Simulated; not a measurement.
# The cost of calculations on Si16C16F4

The system is a slab of composition Si16C16F4. A run at the HSE06 level (36 atoms, 4×3×1 k mesh) took 11 min, on 7 threads of an Arm Neoverse V2.

Starting cell: 36 atoms, edges of 3.081, 4.357 and 38.606 Å, angles of 90°. Relaxation of the atoms, run with an electronic-structure code. Further output: populations. Settings: plane waves to 420 eV with PAW; a 6×4×1 k mesh; no spin polarisation. PBEsol took 2.4 min on 7 threads of an Arm Neoverse V2. Result: gap 1.04 eV.

Cell: 36 atoms, edges of 3.081, 4.357 and 38.606 Å, angles of 90°. Its atoms' positions may differ from those above. Single point with forces, populations and analysis of states, computed with an electronic-structure code. Settings: plane waves to 420 eV with PAW; a 4×3×1 k mesh; no spin polarisation. HSE06 took 11 min on 7 threads of an Arm Neoverse V2. Result: gap 2.13 eV, largest force 0.550 eV/Å.

The forces show that the atoms are well away from equilibrium. A busy host probably lengthened the run of HSE06.

The HSE06 run was launched with `dft run in.yaml --threads 7 --pin off --max-ram 13300MiB --runs-dir r --events-out ev --progress --plain`.

Times are wall-clock times, each measured once on a host shared with other jobs, which makes it rough. The program was a development build of December 2026, and later builds may differ in speed. Gaps lie between the cell's highest filled and lowest empty level on the k mesh. The results hold for the settings shown, and need not be converged.
